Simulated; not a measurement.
# The cost of calculations on C2H5NSi

C2H5NSi has 9 atoms, and is taken here as neutral and with spin multiplicity 1. A run at the CCSD(T)/def2-TZVPP level (205 basis functions) finished in 76 s, on 2 threads of an Arm Neoverse V1. Every run below took under five minutes.

Neighbour distances include: Si–N 2.03 Å, Si–C 1.87 Å, C–C 1.21 Å, Si–H 1.52 Å. Single points, computed with an electronic-structure code. Settings: def2-TZVPP (205 functions). Each run used 2 threads of an Arm Neoverse V1.
- PBE-D4: 2.2 s; energy −423.12408 hartree
- r²SCAN-D4: 4.2 s; energy −423.33191 hartree
- B3LYP-D4: 3.1 s; energy −423.47905 hartree
- PBE0-D4: 3.2 s; energy −423.15823 hartree, HOMO–LUMO gap 4.75 eV
- ωB97M-V: 10 s; energy −423.36416 hartree
- CCSD(T) (8 frozen orbitals): 76 s; energy −422.71648 hartree, correlation energy −0.70878 hartree

At the same numerical settings on the same kind of machine, r²SCAN-D4 took about 1.9 times as long as PBE-D4, ωB97M-V about 4.5 times and CCSD(T) about 34 times.

The CCSD(T) run was launched with `dft run in.yaml --threads 2 --pin off --events-out ev --progress --plain --max-ram 4352MiB`.

Times are wall-clock times, each measured once on a shared host, where other jobs can slow it. The times of the program are those of a development build of December 2026. Unless noted, its times include a search for a lower state from other starts. Results belong to these settings; their convergence is not shown here.
